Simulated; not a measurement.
# What r²SCAN and CCSD(T) cost for GaSnGeH3O

GaSnGeH3O has 7 atoms, and is taken here as neutral and with spin multiplicity 1. A run at the CCSD(T)/def2-SVP level (119 basis functions) took 29 s, on 2 threads of an Arm Neoverse V1. Every run below took under a minute.

Neighbour distances: Sn–Ge 2.99 Å, Sn–O 2.02 Å, Ga–O 1.82 Å, Ge–H 1.62 to 1.68 Å. Single points, computed with an electronic-structure code. Settings: core potential. Each one ran with 2 threads of an Arm Neoverse V1.

| Method | Basis | Energy (hartree) | Correlation energy (hartree) | HOMO–LUMO gap (eV) | Dipole (D) | Wall time | Notes |
| --- | --- | --- | --- | --- | --- | --- | --- |
| PBE0 | def2-TZVPD (231 functions) | −4292.67183 | – | 3.94 | 1.67 | 14 s | also forces |
| MP2 | def2-TZVPP (219 functions) | −4289.65796 | −1.01877 | – | – | 9.0 s | 23 frozen orbitals |
| CCSD(T) | def2-SVP (119 functions) | −4288.77753 | −0.75816 | – | – | 29 s | 23 frozen orbitals |

No ratio to PBE0/def2-TZVPD is drawn for MP2/def2-TZVPP or CCSD(T)/def2-SVP, since the runs differ in settings.

Another geometry was used too. Neighbour distances: Sn–Ge 2.67 Å, Sn–O 2.01 Å, Ga–O 1.79 Å, Ge–H 1.53 Å. Single point, run with an electronic-structure code. Settings: def2-SVP (119 functions); no search from other starts; core potential. r²SCAN-D4 took 2.4 s on 2 threads of an Arm Neoverse V1. Result: energy −4292.69326 hartree.

The CCSD(T)/def2-SVP run was launched with `dft run input.yaml --threads 2 --pin off --max-ram 4350MiB --events-out events.jsonl --progress --plain --runs-dir runs`.

Times are wall-clock times, each measured once on a host shared with other jobs, which makes it rough. The times of the program are those of a development build of December 2026. Unless noted, its times include a search for a lower state from other starts. The results hold for the settings shown, and need not be converged.
